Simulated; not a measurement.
# The cost of calculations on Ag13

Ag13 has 13 atoms, and is taken here with a charge of +1 and with spin multiplicity 1. A run at the r²SCAN-D4/def2-SVP level (403 basis functions) took 80 s, on 6 threads of an Intel Xeon at 2.5 GHz, building on an earlier run. Every run below took under five minutes.

Neighbour distances: Ag–Ag 2.67 to 3.46 Å. Single points, computed with an electronic-structure code. Settings: def2-SVP (403 functions); no search from other starts; core potential; started from an earlier run. Hardware for each run: 6 threads of an Intel Xeon at 2.5 GHz.

| Method | Energy (hartree) | HOMO–LUMO gap (eV) | Wall time | Notes |
| --- | --- | --- | --- | --- |
| PBE-D4 | −1910.92000 | 0.45 | 28 s | also forces |
| r²SCAN-D4 | −1911.39510 | 0.55 | 80 s |  |

No cost ratio is given, since the runs differ in settings.

The r²SCAN-D4 run was launched with `dft run in.yaml --threads 6 --pin off --events-out ev --progress --plain --max-ram 7833MiB`.

Each time is the wall time of a single run on a shared host, where other jobs can slow it. The program was a development build of December 2026, and later builds may differ in speed. Results belong to these settings; their convergence is not shown here.
